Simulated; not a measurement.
# Timings for Si3H9O: PBE, CCSD(T) and more

Si3H9O has 13 atoms, and is taken here as neutral and with spin multiplicity 2. A run at the CCSD(T)/def2-TZVPP level (283 basis functions) took 19 s, on one NVIDIA H100 GPU and 4 threads of an AMD EPYC 7R13 (Zen 3).

Neighbour distances: Si–O 1.64 Å, Si–H 1.48 to 1.49 Å. No bond of normal length joins Si2H6O and SiH3, which come within 3.15 Å. The geometry need not be a minimum. Single points, computed with an electronic-structure code. Settings: unrestricted.

| Method | Basis | Energy (hartree) | Correlation energy (hartree) | Wall time | Hardware | Notes |
| --- | --- | --- | --- | --- | --- | --- |
| LDA | def2-TZVPP (283 functions) | −945.05546 | – | 2.5 s | 4 threads, AMD EPYC 7R13 (Zen 3) |  |
| PBE-D4 | def2-TZVPP (283 functions) | −948.62679 | – | 3.7 s | 4 threads, AMD EPYC 7R13 (Zen 3) |  |
| B97M-V | def2-TZVPP (283 functions) | −948.92962 | – | 12 s | 4 threads, AMD EPYC 7R13 (Zen 3) |  |
| r²SCAN-D4 | def2-TZVPP (283 functions) | −949.05772 | – | 6.0 s | 4 threads, AMD EPYC 7R13 (Zen 3) |  |
| HF | STO-3G (41 functions) | −935.83057 | – | 0.25 s | 4 threads, AMD EPYC 7R13 (Zen 3) |  |
| B3LYP-D4 | def2-TZVPP (283 functions) | −949.27139 | – | 6.5 s | 4 threads, AMD EPYC 7R13 (Zen 3) |  |
| PBE0-D4 | def2-TZVPP (283 functions) | −948.72412 | – | 6.0 s | 4 threads, AMD EPYC 7R13 (Zen 3) |  |
| ωB97M-V | def2-TZVPP (283 functions) | −949.05831 | – | 15 s | 4 threads, AMD EPYC 7R13 (Zen 3) |  |
| PBE-QIDH | def2-TZVPP (283 functions) | −948.45474 | – | 9.0 s | 4 threads, AMD EPYC 7R13 (Zen 3) | 16 frozen orbitals |
| MP2 | def2-QZVPP (537 functions) | −947.69119 | −0.66102 | 7.5 s | 1 × NVIDIA H100 + 4 threads, AMD EPYC 7R13 (Zen 3) | 16 frozen orbitals |
| RPA@PBE | def2-TZVPP (283 functions) | −948.08640 | −1.15648 | 8.0 s | 4 threads, AMD EPYC 7R13 (Zen 3) | 16 frozen orbitals |
| CCSD(T) | def2-TZVPP (283 functions) | −947.70233 | −0.70445 | 19 s | 1 × NVIDIA H100 + 4 threads, AMD EPYC 7R13 (Zen 3) | 16 frozen orbitals |

No ratio to PBE-D4/def2-TZVPP is drawn for the higher levels, because of different hardware or settings or searches for a lower state.

Neighbour distances at the start: Si–O 1.64 Å, Si–H 1.41 to 1.50 Å. No bond of normal length joins Si2H6O and SiH3, which come within 2.14 Å. Geometry optimisation, run with an electronic-structure code. Settings: def2-TZVP (196 functions); unrestricted. PBE0-D4 took 35 s on one NVIDIA H100 GPU and 4 threads of an AMD EPYC 7R13 (Zen 3). Result: energy −948.72266 hartree, dipole 0.46 D.

The CCSD(T)/def2-TZVPP run was launched with `dft run in.yaml --threads 4 --pin off --events-out ev --progress --plain --max-ram 46080MiB --backend cuda --devices 0, --max-vram 37GiB`.

Times are wall-clock times, each measured once on a shared host, where other jobs can slow it. Other jobs may have used the GPU too. The times of the program are those of a development build of December 2026. Unless noted, its times include a search for a lower state from other starts. Results belong to these settings; their convergence is not shown here.
